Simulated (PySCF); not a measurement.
# Timings for C6H17NSi: PBE0 and B3LYP

C6H17NSi (SMILES CCN(CC)[SiH](C)C) has 25 atoms, and is taken here as neutral and with spin multiplicity 1. An NMR calculation at the B3LYP/pcSseg-1 level (228 basis functions) finished in 13 s in PySCF, on 2 threads of an AMD EPYC 9R45 (Zen 5). Every run below took under a minute.

Neighbour distances include: Si–N 1.75 Å, Si–C 1.88 Å, C–N 1.45 Å, C–C 1.52 Å. NMR calculations, computed with PySCF 2.14.0 (with in-house routines). Settings: pcSseg-1 (228 functions); density fitting. Each run used 2 threads of an AMD EPYC 9R45 (Zen 5).

| Method | Mean C shielding (ppm) | Mean H shielding (ppm) | HOMO–LUMO gap (eV) | Wall time | Notes |
| --- | --- | --- | --- | --- | --- |
| B3LYP | 160.0 | 30.10 | 6.73 | 13 s |  |
| PBE0 | 165.8 | 29.99 | 7.25 | 21 s | also field gradients and fields on a grid |

No ratio is drawn from the two times, since the runs differ in settings.

Each time is the wall time of a single run on a host shared with other jobs, which makes it rough. Results belong to these settings; their convergence is not shown here.
